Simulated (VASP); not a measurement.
# What PBE and r²SCAN cost for Ga2SnSe

The system is a crystal of composition Ga2SnSe. A run at the r²SCAN level (4 atoms, 8×8×6 k mesh) took 6.8 min in VASP, with 1 MPI rank on an Intel Xeon. Every run below took under ten minutes.

Cell: 4 atoms, space group P-4m2, edges of 4.441, 4.441 and 5.772 Å, angles of 90°, 28.45 Å³ per atom. Single points with forces, stress and fields on a grid, run with VASP 6.6.1. Settings: an 8×8×6 k mesh; no spin polarisation. Each run used 1 MPI rank on an Intel Xeon.

| Method | Basis | Gap (eV) | Pressure (GPa) | Largest force (eV/Å) | Wall time |
| --- | --- | --- | --- | --- | --- |
| PBE | PAW (Ga_d, Se, Sn_d), 500 eV | none | 0.0 | 0.010 | 83 s |
| r²SCAN | PAW (Ga_d, Se, Sn_d), 550 eV | none | −2.0 | 0.087 | 6.8 min |

No cost ratio is given, since the runs differ in settings. The time of r²SCAN includes a first step with PBE, which took 1.7 min.

Each step of the r²SCAN run was launched with `mpirun -np 1 vasp_std > vasp.out`.

Each time is the wall time of a single run on a shared host, where other jobs can slow it. The results hold for the settings shown, and need not be converged.
